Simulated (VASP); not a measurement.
# What PBE and r²SCAN cost for YbZn3

The system is a crystal of composition YbZn3. A run at the r²SCAN level (4 atoms, 8×8×8 k mesh) took 12 min in VASP, with 1 MPI rank on an Intel Xeon.

Cell: 4 atoms, space group Pm-3m, edges of 4.281 Å, angles of 90°, 19.62 Å³ per atom. Single points, run with VASP 6.6.1. Settings: an 8×8×8 k mesh; no spin polarisation. Each one ran with 1 MPI rank on an Intel Xeon.

| Method | Basis | Gap (eV) | Pressure (GPa) | Wall time |
| --- | --- | --- | --- | --- |
| PBE | PAW (Yb, Zn), 600 eV | none | 0.9 | 2.1 min |
| RPBE | PAW (Yb, Zn), 600 eV | none | 2.1 | 2.5 min |
| r²SCAN | PAW (Yb, Zn), 800 eV | none | −2.6 | 12 min |

No ratio to PBE is drawn for r²SCAN, since the runs differ in settings. The time of r²SCAN includes a first step with PBE, which took 2.6 min.

Each step of the r²SCAN run was launched with `mpirun -np 1 vasp_std > vasp.out`.

Each time is the wall time of a single run on a shared host, where other jobs can slow it. Results belong to these settings; their convergence is not shown here.
